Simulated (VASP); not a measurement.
# What PBE and r²SCAN cost for Cs2CmCl6

The system is a crystal of composition Cs2CmCl6. A run at the r²SCAN level (9 atoms, 4×4×4 k mesh) took 53 min in VASP, with 1 MPI rank on an Intel Xeon.

Cell: 9 atoms, space group Fm-3m, edges of 7.682 Å, angles of 60°, 35.62 Å³ per atom. Single points with forces and stress, run with VASP 6.6.1. Settings: a 4×4×4 k mesh.

| Method | Basis | Gap (eV) | Pressure (GPa) | Largest force (eV/Å) | Net moment (μB) | Wall time | Hardware | Notes |
| --- | --- | --- | --- | --- | --- | --- | --- | --- |
| PBE | PAW (Cl, Cm, Cs_sv), 500 eV | 0.18 | −1.2 | 0.483 | – | 5.8 min | 1 MPI rank, Intel Xeon Platinum 8375C (Ice Lake) | no spin polarisation |
| r²SCAN | PAW (Cl, Cm, Cs_sv), 800 eV | none | −0.7 | 0.009 | 6.00 | 53 min | 1 MPI rank, Intel Xeon | spin-polarised; also populations |

No ratio is drawn from the two times, since the runs differ in hardware and settings. The time of r²SCAN includes a first step with PBE, which took 28 min.

Each step of the r²SCAN run was launched with `mpirun -np 1 vasp_std > vasp.out`.

Times are wall-clock times, each measured once on a host shared with other jobs, which makes it rough. Gaps are read on the k mesh, which can miss the band edges. Some runs may not have reached the lowest state. The results hold for the settings shown, and need not be converged.
